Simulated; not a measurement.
# BaAu2: results and run times by method

The system is a crystal of composition BaAu2. A relaxation of cell and atoms at the r²SCAN level (3 atoms, 12×12×10 k mesh) finished in 3.1 min, on 1 thread of an Arm Neoverse V2. Every run below took under five minutes.

Starting cell: 3 atoms, space group P6/mmm, edges of 4.804, 4.804 and 4.119 Å, angles of 90°, 90° and 120°, 27.44 Å³ per atom. Relaxations of cell and atoms, run with an electronic-structure code. Further output: fields on a grid. Settings: a 12×12×10 k mesh; no spin polarisation. Each run used 1 thread of an Arm Neoverse V2.

| Method | Basis | Relaxed volume (Å³/atom) | Gap (eV) | Wall time |
| --- | --- | --- | --- | --- |
| LDA | PAW, 420 eV | 26.10 | none | 91 s |
| PBEsol | PAW, 420 eV | 27.14 | none | 65 s |
| r²SCAN | PAW, 500 eV | 28.39 | none | 3.1 min |

No ratio to LDA is drawn for r²SCAN, since the runs differ in settings.

The r²SCAN run was launched with `dft run input.yaml --threads 1 --pin off --max-ram 2560MiB --backend cpu --events-out ev --progress --plain --runs-dir out`.

Each time is the wall time of a single run on a host shared with other jobs, which makes it rough. The times of the program are those of a development build of December 2026. The results hold for the settings shown, and need not be converged.
